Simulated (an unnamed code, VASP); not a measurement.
The cost of calculations on AlSi63

The system is a supercell of composition AlSi63. A relaxation of the atoms and part of the cell at the r²SCAN level (64 atoms, 2×2×2 shifted k mesh) finished in 78 s in the unnamed code, on 8 threads of an AMD EPYC 9R45 (Zen 5).

Starting cell: 64 atoms, edges of 10.888 Å, angles of 90°, 20.17 Å³ per atom. Relaxation of the atoms and part of the cell, computed with the unnamed code. Settings: plane waves to 500 eV with PAW; a 2×2×2 shifted k mesh; no spin polarisation. r²SCAN took 78 s on 8 threads of an AMD EPYC 9R45 (Zen 5). Result: relaxed volume 20.26 Å³/atom, no gap.

Another structure of this composition: 64 atoms, edges of 10.819 Å, angles of 90°, 19.79 Å³ per atom. Single point with forces, stress and fields on a grid, computed with VASP 6.6.1. Settings: plane waves to 400 eV with PAW (Al, Si); a 2×2×2 shifted k mesh; no spin polarisation; LDA. Result: no gap, pressure 0.0 GPa, largest force 0.009 eV/Å.

The r²SCAN run was launched with:
    dft run input.yaml --threads 8 --pin off --max-ram 24576MiB --backend cpu --events-out ev --progress --plain --runs-dir out

Times are wall-clock times, each measured once on a shared host, where other jobs can slow it. The times of the unnamed code are those of a development build of December 2026. The results hold for the settings shown, and need not be converged.
